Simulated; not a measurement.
# C2H2BFLi at 2 levels of theory: results, times and hardware

C2H2BFLi has 7 atoms, and is taken here with a charge of +1 and with spin multiplicity 1. A run at the r²SCAN-D4/def2-SVP level (75 basis functions) needed 1.5 s, on 1 thread of an Arm Neoverse V2.

Neighbour distances include: B–F 1.36 Å, C–C 1.32 Å, Li–F 1.70 Å, B–C 1.35 Å. Single points, run with an electronic-structure code. Each run used 1 thread of an Arm Neoverse V2.
- r²SCAN-D4 (def2-SVP, 75 functions; no search from other starts): 1.5 s; energy −209.09187 hartree
- HF (STO-3G, 27 functions): 0.10 s; energy −205.51116 hartree

No ratio is drawn from the two times, since the runs differ in settings.

The r²SCAN-D4/def2-SVP run was launched with `dft run input.yaml --threads 1 --pin off --max-ram 2610MiB --events-out events.jsonl --progress --plain --runs-dir runs`.

Each time is the wall time of a single run on a host shared with other jobs, which makes it rough. The program was a development build of December 2026, and later builds may differ in speed. Unless noted, its times include a search for a lower state from other starts. Results belong to these settings; their convergence is not shown here.
